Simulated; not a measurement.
# What PBE and PBE0 cost for Cd6O6

Cd6O6 has 12 atoms, and is taken here as neutral and with spin multiplicity 3, which need not be its ground state. A run at the PBE0-D4/def2-SVP level (270 basis functions) needed 17 s, on 4 threads of an AMD EPYC 9R45 (Zen 5).

Neighbour distances: Cd–Cd 2.71 to 3.25 Å, Cd–O 1.98 to 2.57 Å, O–O 1.41 to 1.46 Å. Single points, run with an electronic-structure code. Settings: def2-SVP (270 functions); unrestricted; no search from other starts; core potential. Hardware for each run: 4 threads of an AMD EPYC 9R45 (Zen 5).
- PBE-D4 (started from an earlier run): 8.5 s; energy −1456.75624 hartree
- r²SCAN-D4 (started from an earlier run): 45 s; energy −1457.27075 hartree
- PBE0-D4: 17 s; energy −1456.60210 hartree

No ratio to PBE-D4 is drawn for r²SCAN-D4 or PBE0-D4, because of different settings or a start from an earlier run.

The PBE0-D4 run was launched with `dft run in.yaml --threads 4 --pin off --events-out ev --progress --plain --max-ram 6963MiB`.

Each time is the wall time of a single run on a host shared with other jobs, which makes it rough. The times of the program are those of a development build of December 2026. The results hold for the settings shown, and need not be converged.
